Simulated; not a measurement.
Timings for Sc3In: PBE and r²SCAN

The system is a crystal of composition Sc3In. A relaxation of cell and atoms at the r²SCAN level (8 atoms, 6×6×6 k mesh) finished in 79 s, on 2 threads of an Arm Neoverse V1. Every run below took under five minutes.

Starting cell: 8 atoms, space group P6_3/mmc, edges of 6.421, 6.421 and 5.183 Å, angles of 90°, 90° and 120°, 23.13 Å³ per atom. Relaxations of cell and atoms, computed with an electronic-structure code.

Method  Basis                         k mesh  Relaxed volume (Å³/atom)  Gap (eV)  Net moment (μB)  Wall time  Hardware                    Notes
PBE     PAW, 420 eV                   6×6×8   23.30                     none      2.90             3.4 min    1 thread, Arm Neoverse V2   spin-polarised; also populations
r²SCAN  PAW (an earlier set), 500 eV  6×6×6   23.25                     none      –                79 s       2 threads, Arm Neoverse V1  no spin polarisation

No cost ratio is given, since the runs differ in hardware and settings.

The r²SCAN run was launched with:
    dft run input.yaml --threads 2 --pin off --max-ram 5632MiB --backend cpu --events-out ev --progress --plain --runs-dir out

Each time is the wall time of a single run on a host shared with other jobs, which makes it rough. The times of the program are those of a development build of December 2026. With spin, its times can include a search for a lower state. Results belong to these settings; their convergence is not shown here.
